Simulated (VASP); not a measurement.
Timings for W4Al4C3: PBE and r²SCAN

The system is an interface cell of composition W4Al4C3. A run at the r²SCAN+rVV10 level (11 atoms, 10×10×1 k mesh) finished in 37 min in VASP, with 1 MPI rank on an Intel Xeon.

Cell: 11 atoms, edges of 2.902, 2.902 and 29.430 Å, angles of 90°, 90° and 120°. Single point with forces and stress, run with VASP 6.6.1. Settings: plane waves to 520 eV with PAW (Al, C, W_sv); a 15×15×1 k mesh; no spin polarisation. PBE-D3(BJ) took 16 min with 1 MPI rank on an Intel Xeon. Result: no gap, largest force 0.045 eV/Å.

Another structure of this composition: 11 atoms, edges of 2.906, 2.906 and 29.447 Å, angles of 90°, 90° and 120°. Single point with forces, stress and fields on a grid, computed with VASP 6.6.1. Settings: plane waves to 580 eV with PAW (Al, C, W_sv); a 10×10×1 k mesh; no spin polarisation. r²SCAN+rVV10 took 37 min with 1 MPI rank on an Intel Xeon. Result: no gap, largest force 0.097 eV/Å.

The time of r²SCAN+rVV10 includes a first step with PBE, which took 11 min.

Each step of the r²SCAN+rVV10 run was launched with:
    mpirun -np 1 vasp_std > vasp.out

Times are wall-clock times, each measured once on a host shared with other jobs, which makes it rough. The results hold for the settings shown, and need not be converged.
